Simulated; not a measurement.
# How long does CCSD(T) take for AlSiH2Cl2?

AlSiH2Cl2 has 6 atoms, and is taken here with a charge of +1 and with spin multiplicity 1. A run at the CCSD(T)/def2-TZVPP level (196 basis functions) finished in 52 s, on 2 threads of an Arm Neoverse V1. Every run below took under a minute.

Neighbour distances: Si–Cl 2.49 Å, Al–Cl 2.14 Å, Si–H 1.52 Å, Al–H 1.55 Å. Single points, computed with an electronic-structure code. Settings: def2-TZVPP (196 functions). Each one ran with 2 threads of an Arm Neoverse V1.

| Method | Energy (hartree) | Correlation energy (hartree) | HOMO–LUMO gap (eV) | Wall time | Notes |
| --- | --- | --- | --- | --- | --- |
| PBE-D4 | −1452.71221 | – | – | 2.6 s |  |
| r²SCAN-D4 | −1453.25139 | – | – | 6.5 s |  |
| B3LYP-D4 | −1453.45145 | – | – | 4.1 s |  |
| PBE0-D4 | −1452.83301 | – | 5.32 | 4.4 s |  |
| ωB97M-V | −1453.29370 | – | – | 14 s |  |
| CCSD(T) | −1451.50748 | −0.62508 | – | 52 s | 20 frozen orbitals |

At the same numerical settings on the same kind of machine, r²SCAN-D4 took about 2.5 times as long as PBE-D4, ωB97M-V about 5.2 times and CCSD(T) about 20 times.

The CCSD(T) run was launched with `dft run in.yaml --threads 2 --pin off --events-out ev --progress --plain --max-ram 4352MiB`.

Times are wall-clock times, each measured once on a host shared with other jobs, which makes it rough. The program was a development build of December 2026, and later builds may differ in speed. Unless noted, its times include a search for a lower state from other starts. The results hold for the settings shown, and need not be converged.
